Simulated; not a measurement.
# Zn16Sn16P33 at 2 levels of theory: results, times and hardware

The system is a supercell of composition Zn16Sn16P33 with a charge of −1 per cell. A run at the HSE06 level (65 atoms, 1×1×1 shifted k mesh) needed 26 s, on one NVIDIA GB200 GPU and 8 threads of an Arm Neoverse V2. Every run below took under a minute.

Cell: 65 atoms, edges of 11.244, 11.244 and 11.281 Å, angles of 90°, 21.94 Å³ per atom. Single point with forces, populations and analysis of states, run with an electronic-structure code. Settings: plane waves to 420 eV with PAW; a 1×1×1 shifted k mesh; no spin polarisation; symmetry off. HSE06 took 26 s on one NVIDIA GB200 GPU and 8 threads of an Arm Neoverse V2. Result: gap 1.61 eV, largest force 0.473 eV/Å.

Starting cell: 65 atoms, edges of 11.244, 11.244 and 11.281 Å, angles of 90°, 21.94 Å³ per atom. Its atoms' positions may differ from those above. Relaxation of the atoms, run with an electronic-structure code. Further output: populations. Settings: plane waves to 420 eV with PAW; a 1×1×1 shifted k mesh; no spin polarisation; symmetry off. PBEsol took 10 s on one NVIDIA GB200 GPU and 8 threads of an Arm Neoverse V2. Result: gap 0.94 eV.

The HSE06 run was launched with `dft run in.yaml --threads 8 --pin off --max-ram 118750MiB --runs-dir r --events-out ev --progress --plain --backend cuda --devices 0, --max-vram 170GiB`.

Each time is the wall time of a single run on a host shared with other jobs, which makes it rough. Other jobs may have used the GPU too. The program was a development build of December 2026, and later builds may differ in speed. Gaps lie between the cell's highest filled and lowest empty level on the k mesh. Results belong to these settings; their convergence is not shown here.
